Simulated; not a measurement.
# The cost of calculations on AuPH3Cl

AuPH3Cl has 6 atoms, and is taken here as neutral and with spin multiplicity 3, which need not be its ground state. A run at the PBE0-D4/def2-TZVP level (132 basis functions) took 8.5 s, on 4 threads of an Arm Neoverse V2. Every run below took under a minute.

Neighbour distances: Au–Cl 2.27 Å, Au–P 2.22 Å, P–H 1.42 Å. Single points, computed with an electronic-structure code. Settings: def2-TZVP (132 functions); unrestricted; no search from other starts; core potential. Hardware for each run: 4 threads of an Arm Neoverse V2.

| Method | Energy (hartree) | Wall time | Notes |
| --- | --- | --- | --- |
| PBE-D4 | −938.69623 | 6.0 s | started from an earlier run |
| r²SCAN-D4 | −939.00085 | 11 s | started from an earlier run |
| PBE0-D4 | −938.70741 | 8.5 s |  |

No ratio to PBE-D4 is drawn for r²SCAN-D4 or PBE0-D4, because of different settings or a start from an earlier run.

The PBE0-D4 run was launched with `dft run in.yaml --threads 4 --pin off --events-out ev --progress --plain --max-ram 3916MiB`.

Each time is the wall time of a single run on a shared host, where other jobs can slow it. The times of the program are those of a development build of December 2026. The results hold for the settings shown, and need not be converged.
